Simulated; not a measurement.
# How long does CCSD(T) take for CH3S?

CH3S has 5 atoms, and is taken here with a charge of −1 and with spin multiplicity 1. A run at the CCSD(T)/def2-TZVPPD level (139 basis functions) needed 13 s, on 2 threads of an Intel Xeon Platinum 8488C (Sapphire Rapids). Every run below took under a minute.

Neighbour distances: C–S 1.54 Å, S–H 1.48 Å. Single points, computed with an electronic-structure code. Settings: def2-TZVPPD (139 functions). Each one ran with 2 threads of an Intel Xeon Platinum 8488C (Sapphire Rapids).

| Method | Energy (hartree) | Correlation energy (hartree) | HOMO–LUMO gap (eV) | Wall time | Notes |
| --- | --- | --- | --- | --- | --- |
| PBE-D4 | −437.66844 | – | – | 1.8 s |  |
| r²SCAN-D4 | −437.83079 | – | – | 2.6 s |  |
| B3LYP-D4 | −437.90556 | – | – | 1.5 s |  |
| PBE0-D4 | −437.68620 | – | 2.77 | 1.8 s |  |
| ωB97M-V | −437.81169 | – | – | 4.5 s |  |
| CCSD(T) | −437.30870 | −0.46483 | – | 13 s | 6 frozen orbitals |

At the same numerical settings on the same kind of machine, r²SCAN-D4 took about 1.5 times as long as PBE-D4, ωB97M-V about 2.6 times and CCSD(T) about 7.1 times. The highest filled level lies above zero in at least one run, where the extra charge is then held only by the finite basis.

The CCSD(T) run was launched with `dft run in.yaml --threads 2 --pin off --events-out ev --progress --plain --max-ram 4352MiB`.

Times are wall-clock times, each measured once on a host shared with other jobs, which makes it rough. The times of the program are those of a development build of December 2026. Unless noted, its times include a search for a lower state from other starts. The results hold for the settings shown, and need not be converged.
